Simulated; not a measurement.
# How long does MP2 take for C3H2FO?

C3H2FO (SMILES [O+]#CC=CF) has 7 atoms, and is taken here with a charge of +1 and with spin multiplicity 1. A run at the MP2/def2-TZVPP level (183 basis functions) needed 9.6 s, on 1 thread of an Intel Xeon at 2.5 GHz (Skylake/Cascade Lake).

Neighbour distances: C–F 1.30 Å, C–O 1.14 Å, C–C 1.38 to 1.39 Å, C–H 1.11 Å. Single points, run with an electronic-structure code. Hardware for each run: 1 thread of an Intel Xeon at 2.5 GHz (Skylake/Cascade Lake).

| Method | Basis | Energy (hartree) | Correlation energy (hartree) | HOMO–LUMO gap (eV) | Wall time | Notes |
| --- | --- | --- | --- | --- | --- | --- |
| PBE0 | def2-TZVPD (209 functions) | −290.04576 | – | 6.18 | 14 s | also forces |
| MP2 | def2-TZVPP (183 functions) | −289.78029 | −0.91268 | – | 9.6 s | 5 frozen orbitals |
| CCSD(T) | def2-SVP (80 functions) | −289.29721 | −0.77983 | – | 11 s | 5 frozen orbitals |

No ratio to PBE0/def2-TZVPD is drawn for MP2/def2-TZVPP or CCSD(T)/def2-SVP, since the runs differ in settings.

Another geometry was used too. Neighbour distances: C–F 1.28 Å, C–O 1.12 Å, C–C 1.36 Å, C–H 1.09 Å. Single point, computed with an electronic-structure code. Settings: def2-SVP (80 functions); no search from other starts. r²SCAN-D4 took 3.3 s on 1 thread of an Intel Xeon at 2.5 GHz (Skylake/Cascade Lake). Result: energy −289.87410 hartree.

The MP2/def2-TZVPP run was launched with `dft run input.yaml --threads 1 --pin off --max-ram 2610MiB --events-out events.jsonl --progress --plain --runs-dir runs`.

Times are wall-clock times, each measured once on a shared host, where other jobs can slow it. The program was a development build of December 2026, and later builds may differ in speed. Unless noted, its times include a search for a lower state from other starts. Results belong to these settings; their convergence is not shown here.
